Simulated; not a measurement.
# How long does PBE0 take for AlH4OF?

AlH4OF has 7 atoms, and is taken here as neutral and with spin multiplicity 1. A geometry optimisation at the PBE0/def2-SVP level (66 basis functions) needed 15 s, on 1 thread of an Intel Xeon Platinum 8488C (Sapphire Rapids). Every run below took under five minutes.

Neighbour distances at the start include: Al–F 1.68 Å, Al–O 1.69 Å, Al–H 1.56 Å, O–H 0.96 Å. No bond of normal length joins AlH2OF and H2, which come within 2.13 Å. Geometry optimisation, computed with an electronic-structure code. Settings: def2-SVP (66 functions). PBE0 took 15 s on 1 thread of an Intel Xeon Platinum 8488C (Sapphire Rapids). Result: energy −419.47821 hartree, dipole 1.41 D.

Neighbour distances at the start include: Al–F 1.68 Å, Al–O 1.75 Å, Al–H 1.58 Å, O–H 0.97 Å. No bond of normal length joins AlH2OF and H2, which come within 2.22 Å. Geometry optimisation, computed with an electronic-structure code. Settings: def2-SVP (66 functions). PBE-D4 took 61 s on 1 thread of an Arm Neoverse N1. Result: energy −419.45330 hartree, dipole 1.38 D.

The PBE0 run was launched with `dft run input.yaml --threads 1 --pin off --max-ram 2048MiB --backend cpu --events-out ev --progress --plain --runs-dir out`.

Times are wall-clock times, each measured once on a host shared with other jobs, which makes it rough. The times of the program are those of a development build of December 2026. Unless noted, its times include a search for a lower state from other starts. Results belong to these settings; their convergence is not shown here.
